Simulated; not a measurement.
# Timings for B2SiNH5O: LDA, CCSD(T) and more

B2SiNH5O (SMILES O[SiH]1BNB1) has 10 atoms, and is taken here as neutral and with spin multiplicity 1. A run at the CCSD(T)/def2-TZVPP level (236 basis functions) finished in 9.0 min, on 2 threads of an Arm Neoverse V2. Every run below took under ten minutes.

Neighbour distances include: Si–O 1.65 Å, B–Si 2.01 Å, B–N 1.43 Å, Si–H 1.49 Å. Single points, run with an electronic-structure code. Each run used 2 threads of an Arm Neoverse V2.

| Method | Basis | Energy (hartree) | Correlation energy (hartree) | HOMO–LUMO gap (eV) | Dipole (D) | Wall time | Notes |
| --- | --- | --- | --- | --- | --- | --- | --- |
| LDA | def2-TZVPP (236 functions) | −469.59120 | – | 3.45 | – | 1.6 s |  |
| revPBE-D4 | def2-TZVPP (236 functions) | −472.22119 | – | 3.67 | – | 3.0 s |  |
| B97M-V | def2-TZVPP (236 functions) | −472.23529 | – | 4.16 | – | 14 s |  |
| r²SCAN-D4 | def2-TZVPP (236 functions) | −472.19057 | – | 4.20 | 1.17 | 7.0 s | also forces |
| CAM-B3LYP-D4 | def2-TZVPP (236 functions) | −472.24803 | – | 8.21 | – | 4.6 s |  |
| HSE06-D4 | def2-TZVPP (236 functions) | −471.96976 | – | 4.99 | – | 4.3 s |  |
| PBE0-D4 | def2-TZVPP (236 functions) | −471.98669 | – | 5.77 | – | 4.0 s |  |
| B2PLYP | def2-TZVPP (236 functions) | −472.05456 | – | – | – | 8.0 s | 9 frozen orbitals |
| MP2 | def2-QZVPP (448 functions) | −471.50098 | −0.81028 | – | – | 28 s | 9 frozen orbitals |
| RPA@PBE | def2-TZVPP (236 functions) | −471.87163 | −1.25530 | – | – | 7.5 s | 9 frozen orbitals |
| CCSD(T) | def2-TZVPP (236 functions) | −471.49808 | −0.82499 | – | – | 9.0 min | 9 frozen orbitals |

With matching settings and hardware, B2PLYP/def2-TZVPP took about 5.0 times as long as LDA/def2-TZVPP, RPA@PBE/def2-TZVPP about 4.7 times and CCSD(T)/def2-TZVPP about 340 times. No ratio to LDA/def2-TZVPP is drawn for r²SCAN-D4/def2-TZVPP or MP2/def2-QZVPP, since the runs differ in settings.

The CCSD(T)/def2-TZVPP run was launched with `dft run in.yaml --threads 2 --pin off --events-out ev --progress --plain --max-ram 4352MiB`.

Each time is the wall time of a single run on a shared host, where other jobs can slow it. The times of the program are those of a development build of December 2026. Unless noted, its times include a search for a lower state from other starts. The results hold for the settings shown, and need not be converged.
